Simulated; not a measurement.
Te: results and run times by method

The system is a crystal of composition Te. A relaxation of cell and atoms at the r²SCAN level (2 atoms, 14×14×9 k mesh) needed 4.0 min, on 2 threads of an Intel Xeon at 2.3 GHz. Every run below took under five minutes.

Starting cell: 2 atoms, space group P6_3/mmc, edges of 4.450, 4.450 and 5.918 Å, angles of 90°, 90° and 120°, 50.75 Å³ per atom. Relaxations of cell and atoms, run with an electronic-structure code. Settings: a 14×14×9 k mesh; no spin polarisation. Each one ran with 2 threads of an Intel Xeon at 2.3 GHz.

Method  Basis        Relaxed volume (Å³/atom)  Gap (eV)  Wall time
PBE     PAW, 420 eV  31.54                     none      1.8 min
PBEsol  PAW, 420 eV  29.66                     none      1.8 min
r²SCAN  PAW, 500 eV  31.34                     none      4.0 min

No ratio to PBE is drawn for r²SCAN, since the runs differ in settings. A busy host probably lengthened the runs of PBE and r²SCAN.

The r²SCAN run was launched with:
    dft run input.yaml --threads 2 --pin off --max-ram 4096MiB --backend cpu --events-out ev --progress --plain --runs-dir out

Times are wall-clock times, each measured once on a host shared with other jobs, which makes it rough. The times of the program are those of a development build of December 2026. The results hold for the settings shown, and need not be converged.
